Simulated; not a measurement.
# What LDA and CCSD(T) cost for C2H5BO

C2H5BO (SMILES OB1CC1) has 9 atoms, and is taken here as neutral and with spin multiplicity 1. A run at the CCSD(T)/def2-TZVPP level (194 basis functions) needed 17 s, on 2 threads of an AMD EPYC 9B45 (Zen 5). Every run below took under a minute.

Neighbour distances include: B–O 1.34 Å, C–C 1.57 Å, B–C 1.51 to 1.52 Å, O–H 0.96 Å. Single points, run with an electronic-structure code. Each run used 2 threads of an AMD EPYC 9B45 (Zen 5).

| Method | Basis | Energy (hartree) | Correlation energy (hartree) | HOMO–LUMO gap (eV) | Dipole (D) | Wall time | Notes |
| --- | --- | --- | --- | --- | --- | --- | --- |
| LDA | def2-TZVPP (194 functions) | −177.80472 | – | 4.72 | – | 0.45 s |  |
| revPBE-D4 | def2-TZVPP (194 functions) | −179.33105 | – | 4.88 | – | 0.70 s |  |
| B97M-V | def2-TZVPP (194 functions) | −179.36304 | – | 5.56 | – | 2.7 s |  |
| r²SCAN-D4 | def2-TZVPP (194 functions) | −179.26663 | – | 5.47 | 1.43 | 1.6 s | also forces |
| BHLYP-D4 | def2-TZVPP (194 functions) | −179.27471 | – | 9.52 | – | 0.95 s |  |
| HSE06-D4 | def2-TZVPP (194 functions) | −179.15028 | – | 6.42 | – | 1.1 s |  |
| PBE0-D4 | def2-TZVPP (194 functions) | −179.16071 | – | 7.21 | – | 0.95 s |  |
| PBE-QIDH | def2-TZVPP (194 functions) | −179.12882 | – | – | – | 1.7 s | 4 frozen orbitals |
| MP2 | def2-QZVPP (378 functions) | −178.99392 | −0.71842 | – | – | 6.5 s | 4 frozen orbitals |
| RPA@PBE | def2-TZVPP (194 functions) | −179.31861 | −1.08853 | – | – | 1.6 s | 4 frozen orbitals |
| CCSD(T) | def2-TZVPP (194 functions) | −178.99392 | −0.72675 | – | – | 17 s | 4 frozen orbitals |

On like hardware and at like settings, PBE-QIDH/def2-TZVPP took about 0.63 times as long as B97M-V/def2-TZVPP, RPA@PBE/def2-TZVPP about 0.61 times and CCSD(T)/def2-TZVPP about 6.1 times. A ratio under one can come from fewer iterations or a quieter host. No ratio to B97M-V/def2-TZVPP is drawn for BHLYP-D4/def2-TZVPP, PBE0-D4/def2-TZVPP or MP2/def2-QZVPP, because of different settings or a very short run.

The CCSD(T)/def2-TZVPP run was launched with `dft run in.yaml --threads 2 --pin off --events-out ev --progress --plain --max-ram 4352MiB`.

Times are wall-clock times, each measured once on a host shared with other jobs, which makes it rough. The times of the program are those of a development build of December 2026. Unless noted, its times include a search for a lower state from other starts. Results belong to these settings; their convergence is not shown here.
